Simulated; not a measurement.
# The cost of calculations on BeAlSbHF

BeAlSbHF has 5 atoms, and is taken here as neutral and with spin multiplicity 1. A run at the r²SCAN-D4/def2-SVP level (72 basis functions) took 2.5 s, on 1 thread of an Arm Neoverse V1.

Neighbour distances include: Al–Sb 2.53 Å, Be–Sb 2.36 Å, Al–F 1.67 Å, Be–Al 2.32 Å. Single points, computed with an electronic-structure code. Each one ran with 1 thread of an Arm Neoverse V1.
- r²SCAN-D4 (def2-SVP, 72 functions; no search from other starts; core potential): 2.5 s; energy −597.76776 hartree
- HF (STO-3G, 47 functions): 0.59 s; energy −6603.46743 hartree

No ratio is drawn from the two times, since the runs differ in settings.

The r²SCAN-D4/def2-SVP run was launched with `dft run input.yaml --threads 1 --pin off --max-ram 2610MiB --events-out events.jsonl --progress --plain --runs-dir runs`.

Times are wall-clock times, each measured once on a shared host, where other jobs can slow it. The times of the program are those of a development build of December 2026. Unless noted, its times include a search for a lower state from other starts. Results belong to these settings; their convergence is not shown here.
